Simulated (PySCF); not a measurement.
# What PBE and PBE0 cost for C4H7NO2

C4H7NO2 (SMILES C=COCC(N)=O) has 14 atoms, and is taken here as neutral and with spin multiplicity 1. An NMR calculation at the PBE0/pcSseg-1 level (154 basis functions) needed 46 s in PySCF, on 1 thread of an Intel Xeon at 2.5 GHz. Every run below took under five minutes.

Neighbour distances include: C–O 1.21 to 1.41 Å, C–N 1.34 Å, C–C 1.32 to 1.53 Å, N–H 1.00 to 1.01 Å. NMR calculations, run with PySCF 2.14.0 (with in-house routines). Settings: pcSseg-1 (154 functions); density fitting. Each run used 1 thread of an Intel Xeon at 2.5 GHz.

| Method | Mean C shielding (ppm) | Mean H shielding (ppm) | HOMO–LUMO gap (eV) | Wall time | Notes |
| --- | --- | --- | --- | --- | --- |
| PBE | 63.6 | 26.78 | 5.46 | 66 s |  |
| PBE0 | 65.7 | 26.81 | 7.81 | 46 s | also field gradients |

No cost ratio is given, since the runs differ in settings.

Each time is the wall time of a single run on a host shared with other jobs, which makes it rough. Results belong to these settings; their convergence is not shown here.
